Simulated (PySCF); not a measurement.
# C2H7GeNOSi: results and run times by method

C2H7GeNOSi (SMILES N#C[CH2][GeH2][O][SiH3]) has 13 atoms, and is taken here as neutral and with spin multiplicity 1. A TDDFT calculation at the PBE0/def2-SVPD level (201 basis functions) took 31 s in PySCF, on 1 thread of an Arm Neoverse V1. Every run below took under a minute.

Neighbour distances include: Ge–O 1.72 Å, Ge–C 2.00 Å, Si–O 1.63 Å, C–N 1.14 Å. TDDFT calculation with polarisability, computed with PySCF 2.14.0 (with in-house routines). Settings: def2-SVPD (201 functions); density fitting. PBE0 (6 singlets and 2 triplets) took 31 s on 1 thread of an Arm Neoverse V1. Result: lowest singlet excitation 6.81 eV, HOMO–LUMO gap 8.12 eV.

Neighbour distances include: Ge–O 1.72 Å, Ge–C 2.00 Å, Si–O 1.63 Å, C–N 1.14 Å. TDDFT calculation with polarisability, computed with PySCF 2.14.0 (with in-house routines). Settings: def2-SVPD (201 functions); density fitting; continuum solvent, methanol. B97-D (6 singlets and 5 triplets) took 25 s on 1 thread of an Arm Neoverse V2. Result: lowest singlet excitation 6.23 eV, HOMO–LUMO gap 6.16 eV.

Each time is the wall time of a single run on a shared host, where other jobs can slow it. Results belong to these settings; their convergence is not shown here.
